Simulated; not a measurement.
What r²SCAN and CCSD(T) cost for C4H7BO2S

C4H7BO2S (SMILES OB(O)C1=CSCC1) has 15 atoms, and is taken here as neutral and with spin multiplicity 1. A run at the CCSD(T)/def2-SVP level (151 basis functions) needed 41 s, on 4 threads of an Arm Neoverse V1. Every run below took under a minute.

Neighbour distances include: C–S 1.75 to 1.83 Å, B–O 1.37 Å, C–C 1.35 to 1.53 Å, B–C 1.55 Å. Single points, run with an electronic-structure code. Each run used 4 threads of an Arm Neoverse V1.

Method   Basis                       Energy (hartree)  Correlation energy (hartree)  HOMO–LUMO gap (eV)  Dipole (D)  Wall time  Notes
PBE0     def2-SVPD (229 functions)   −729.37914        –                             5.32                2.99        7.2 s      also forces
MP2      def2-TZVPP (357 functions)  −729.13822        −1.39685                      –                   –           12 s       12 frozen orbitals
CCSD(T)  def2-SVP (151 functions)    −728.43220        −1.21442                      –                   –           41 s       12 frozen orbitals

No ratio to PBE0/def2-SVPD is drawn for MP2/def2-TZVPP or CCSD(T)/def2-SVP, since the runs differ in settings.

Another geometry was used too. Neighbour distances include: C–S 1.74 to 1.83 Å, B–O 1.36 Å, C–C 1.34 to 1.53 Å, B–C 1.56 Å. Single point, computed with an electronic-structure code. Settings: def2-SVP (151 functions); no search from other starts. r²SCAN-D4 took 2.1 s on 4 threads of an Arm Neoverse V1. Result: energy −729.65268 hartree.

The CCSD(T)/def2-SVP run was launched with:
    dft run input.yaml --threads 4 --pin off --max-ram 7830MiB --events-out events.jsonl --progress --plain --runs-dir runs

Times are wall-clock times, each measured once on a host shared with other jobs, which makes it rough. The program was a development build of December 2026, and later builds may differ in speed. Unless noted, its times include a search for a lower state from other starts. The results hold for the settings shown, and need not be converged.
